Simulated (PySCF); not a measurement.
# Timings for C2H7F3Ge2: ωB97X-D and PBE0

C2H7F3Ge2 (SMILES FC(F)(F)[CH]([GeH3])[GeH3]) has 14 atoms, and is taken here as neutral and with spin multiplicity 1. An NMR calculation at the PBE0/pcSseg-1 level (202 basis functions) needed 60 s in PySCF, on 1 thread of an Arm Neoverse N1. Every run below took under five minutes.

Neighbour distances include: Ge–C 1.98 Å, C–F 1.34 Å, C–C 1.50 Å, Ge–H 1.54 Å. NMR calculations, computed with PySCF 2.14.0 (with in-house routines). Settings: pcSseg-1 (202 functions); density fitting. Each one ran with 1 thread of an Arm Neoverse N1.
- PBE0 (continuum solvent, dimethylsulfoxide): 60 s; mean C shielding 109.5 ppm, mean H shielding 27.49 ppm, HOMO–LUMO gap 9.49 eV
- ωB97X-D: 83 s; mean C shielding 110.2 ppm, mean H shielding 27.72 ppm, HOMO–LUMO gap 13.00 eV

No ratio is drawn from the two times, since the runs differ in settings.

Each time is the wall time of a single run on a shared host, where other jobs can slow it. The results hold for the settings shown, and need not be converged.
